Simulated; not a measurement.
# The cost of calculations on BH5SO

BH5SO has 8 atoms, and is taken here as neutral and with spin multiplicity 1. A run at the CCSD(T)/def2-TZVPP level (174 basis functions) needed 12 s, on 2 threads of an Intel Xeon 6975P-C (Granite Rapids).

Neighbour distances include: B–S 1.87 Å, B–O 1.72 Å, S–H 1.34 Å, O–H 0.96 to 0.97 Å. The geometry need not be a minimum. Single points, computed with an electronic-structure code. Each run used 2 threads of an Intel Xeon 6975P-C (Granite Rapids).

| Method | Basis | Energy (hartree) | Correlation energy (hartree) | HOMO–LUMO gap (eV) | Wall time | Notes |
| --- | --- | --- | --- | --- | --- | --- |
| BLYP-D4 | def2-TZVPP (174 functions) | −501.31619 | – | – | 1.2 s |  |
| PBE-D4 | def2-TZVPP (174 functions) | −501.04827 | – | – | 1.0 s |  |
| B97M-V | def2-TZVPP (174 functions) | −501.22999 | – | – | 3.5 s |  |
| r²SCAN-D4 | def2-TZVPP (174 functions) | −501.26216 | – | – | 1.9 s |  |
| HF | STO-3G (24 functions) | −494.29996 | – | – | 0.10 s |  |
| B3LYP-D4 | def2-TZVPP (174 functions) | −501.38127 | – | – | 1.4 s |  |
| PBE0-D4 | def2-TZVPP (174 functions) | −501.09069 | – | 6.96 | 1.4 s |  |
| ωB97M-V | def2-TZVPP (174 functions) | −501.27416 | – | – | 3.4 s |  |
| B2PLYP | def2-TZVPP (174 functions) | −501.13831 | – | – | 2.4 s | 7 frozen orbitals |
| MP2 | def2-QZVPP (334 functions) | −500.67660 | −0.60544 | – | 8.5 s | 7 frozen orbitals |
| RPA@PBE | def2-TZVPP (174 functions) | −500.95991 | −0.94051 | – | 2.1 s | 7 frozen orbitals |
| CCSD(T) | def2-TZVPP (174 functions) | −500.67528 | −0.62036 | – | 12 s | 7 frozen orbitals |

On like hardware and at like settings, B2PLYP/def2-TZVPP took about 2.4 times as long as PBE-D4/def2-TZVPP, RPA@PBE/def2-TZVPP about 2.1 times and CCSD(T)/def2-TZVPP about 12 times. No ratio to PBE-D4/def2-TZVPP is drawn for MP2/def2-QZVPP, since the runs differ in settings.

The CCSD(T)/def2-TZVPP run was launched with `dft run in.yaml --threads 2 --pin off --events-out ev --progress --plain --max-ram 4352MiB`.

Each time is the wall time of a single run on a shared host, where other jobs can slow it. The times of the program are those of a development build of December 2026. Unless noted, its times include a search for a lower state from other starts. The results hold for the settings shown, and need not be converged.
